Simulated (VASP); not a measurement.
# Li2Ti3ZnO8 at 2 levels of theory: results, times and hardware

The system is a crystal of composition Li2Ti3ZnO8. A run at the r²SCAN level (14 atoms, 5×5×5 k mesh) finished in 26 min in VASP, with 1 MPI rank on an AMD EPYC 7R13 (Zen 3).

Cell: 14 atoms, space group R3m, edges of 5.964 Å, angles of 60.2°, 10.77 Å³ per atom. Single points with forces, stress and field gradients, run with VASP 6.6.1. Settings: a 5×5×5 k mesh; no spin polarisation.
- PBE (plane waves to 650 eV with PAW (Li_sv, O, Ti_sv, Zn)): 9.3 min with 1 MPI rank on an Intel Xeon Platinum 8375C (Ice Lake); gap 2.41 eV, pressure −1.2 GPa, largest force 0.128 eV/Å
- r²SCAN (plane waves to 720 eV with PAW (Li_sv, O, Ti_sv, Zn)): 26 min with 1 MPI rank on an AMD EPYC 7R13 (Zen 3); gap 2.80 eV, pressure −5.4 GPa, largest force 0.259 eV/Å

No ratio is drawn from the two times, since the runs differ in hardware and settings. The time of r²SCAN includes a first step with PBE, which took 6.0 min.

Each step of the r²SCAN run was launched with `mpirun -np 1 vasp_std > vasp.out`.

Times are wall-clock times, each measured once on a host shared with other jobs, which makes it rough. Gaps are read on the k mesh, which can miss the band edges. The results hold for the settings shown, and need not be converged.
